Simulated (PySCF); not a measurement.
Timings for C5H3: PBE, PBE0 and more

C5H3 (SMILES C1=[C+]C=CC=1) has 8 atoms, and is taken here with a charge of +1 and with spin multiplicity 1. A run at the PBE0-D3(BJ)/def2-TZVP level (173 basis functions) finished in 4.3 s in PySCF, on 1 thread of an AMD EPYC 7B13 (Zen 3).

Neighbour distances: C–C 1.33 to 1.46 Å, C–H 1.09 to 1.10 Å. Single points, computed with PySCF 2.14.0 (with in-house routines). Settings: def2-TZVP (173 functions); density fitting. Hardware for each run: 1 thread of an AMD EPYC 7B13 (Zen 3).

Method       Energy (hartree)  HOMO–LUMO gap (eV)  Wall time
PBE-D3(BJ)   −191.61091        2.09                12 s
HF           −190.62720        10.48               1.4 s
PBE0-D3(BJ)  −191.61294        4.13                4.3 s

On like hardware and at like settings, PBE0-D3(BJ) took about 0.36 times as long as PBE-D3(BJ). A ratio under one can come from fewer iterations or a quieter host.

Each time is the wall time of a single run on a shared host, where other jobs can slow it. Results belong to these settings; their convergence is not shown here.
